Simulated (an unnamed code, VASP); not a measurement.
# Sr3Ti at 2 levels of theory: results, times and hardware

The system is a crystal of composition Sr3Ti. A relaxation of cell and atoms at the r²SCAN level (4 atoms, 4×4×4 k mesh) needed 35 s in the unnamed code, on 1 thread of an Arm Neoverse V2.

Starting cell: 4 atoms, space group Pm-3m, edges of 4.491 Å, angles of 90°, 22.65 Å³ per atom. Relaxation of cell and atoms, computed with the unnamed code. Settings: plane waves to 500 eV with PAW; a 4×4×4 k mesh; no spin polarisation. r²SCAN took 35 s on 1 thread of an Arm Neoverse V2. Result: relaxed volume 40.85 Å³/atom, no gap.

Another cell: 4 atoms, space group Pm-3m, edges of 5.472 Å, angles of 90°, 40.96 Å³ per atom. Single point, computed with VASP 6.6.1. Settings: plane waves to 500 eV with PAW (Sr_sv, Ti_sv); a 4×4×4 k mesh; no spin polarisation; PBE. Result: no gap, pressure 0.0 GPa.

The r²SCAN run was launched with `dft run input.yaml --threads 1 --pin off --max-ram 2560MiB --backend cpu --events-out ev --progress --plain --runs-dir out`.

Times are wall-clock times, each measured once on a shared host, where other jobs can slow it. The unnamed code was a development build of December 2026, and later builds may differ in speed. Results belong to these settings; their convergence is not shown here.
